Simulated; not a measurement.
# In15P17 at 3 levels of theory: results, times and hardware

The system is a supercell of composition In15P17 with a charge of −1 per cell. A run at the HSE06 level (32 atoms, 1×1×1 shifted k mesh) took 2.9 min, on 8 threads of an Arm Neoverse V1, building on an earlier run. Every run below took under five minutes.

Cell: 32 atoms, edges of 10.233 Å, angles of 109.5°, 25.78 Å³ per atom. Single points with forces, run with an electronic-structure code. Settings: a 1×1×1 shifted k mesh; spin-polarised; total moment held. Each one ran with 8 threads of an Arm Neoverse V1.

| Method | Basis | Gap (eV) | Largest force (eV/Å) | Net moment (μB) | Wall time | Notes |
| --- | --- | --- | --- | --- | --- | --- |
| PBE | PAW (an earlier set), 550 eV | 0.32 | 0.021 | 1.00 | 16 s |  |
| r²SCAN | PAW (an earlier set), 500 eV | 0.57 | 0.321 | 1.00 | 23 s |  |
| HSE06 | PAW (an earlier set), 420 eV | – | 0.357 | – | 2.9 min | started from an earlier run; also populations, field gradients and analysis of states |

No ratio to PBE is drawn for r²SCAN or HSE06, since the runs differ in settings. At one k point in this cell, the results of HSE06 may be off.

The HSE06 run was launched with `dft run input.yaml --threads 8 --pin off --max-ram 18841MiB --backend cpu --events-out ev --progress --plain --runs-dir out`.

Times are wall-clock times, each measured once on a shared host, where other jobs can slow it. The times of the program are those of a development build of December 2026. With spin, its times can include a search for a lower state. Gaps lie between the cell's highest filled and lowest empty level on the k mesh. The 1×1×1 mesh is coarse, and a denser one would cost more. Results belong to these settings; their convergence is not shown here.
